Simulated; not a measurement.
What r²SCAN and CCSD(T) cost for C4H9ClOSi

C4H9ClOSi (SMILES O[SiH]1CCC(Cl)C1) has 16 atoms, and is taken here as neutral and with spin multiplicity 1. A run at the CCSD(T)/def2-SVP level (151 basis functions) finished in 34 s, on 4 threads of an Arm Neoverse V2. Every run below took under a minute.

Neighbour distances include: C–Cl 1.84 Å, Si–O 1.69 Å, Si–C 1.91 to 1.92 Å, C–C 1.53 to 1.54 Å. Single points, computed with an electronic-structure code. Each run used 4 threads of an Arm Neoverse V2.

Method   Basis                       Energy (hartree)  Correlation energy (hartree)  Wall time  Notes
MP2      def2-TZVPP (365 functions)  −981.42010        −1.23756                      11 s       15 frozen orbitals
CCSD(T)  def2-SVP (151 functions)    −980.73415        −1.08227                      34 s       15 frozen orbitals

No cost ratio is given, since the runs differ in settings.

Another geometry was used too. Neighbour distances include: C–Cl 1.80 Å, Si–O 1.63 Å, Si–C 1.90 to 1.91 Å, C–C 1.52 to 1.53 Å. Single point, run with an electronic-structure code. Settings: def2-SVP (151 functions); no search from other starts. r²SCAN-D4 took 2.3 s on 4 threads of an Arm Neoverse V2. Result: energy −982.22177 hartree.

The CCSD(T)/def2-SVP run was launched with:
    dft run input.yaml --threads 4 --pin off --max-ram 7830MiB --events-out events.jsonl --progress --plain --runs-dir runs

Each time is the wall time of a single run on a host shared with other jobs, which makes it rough. The program was a development build of December 2026, and later builds may differ in speed. Unless noted, its times include a search for a lower state from other starts. The results hold for the settings shown, and need not be converged.
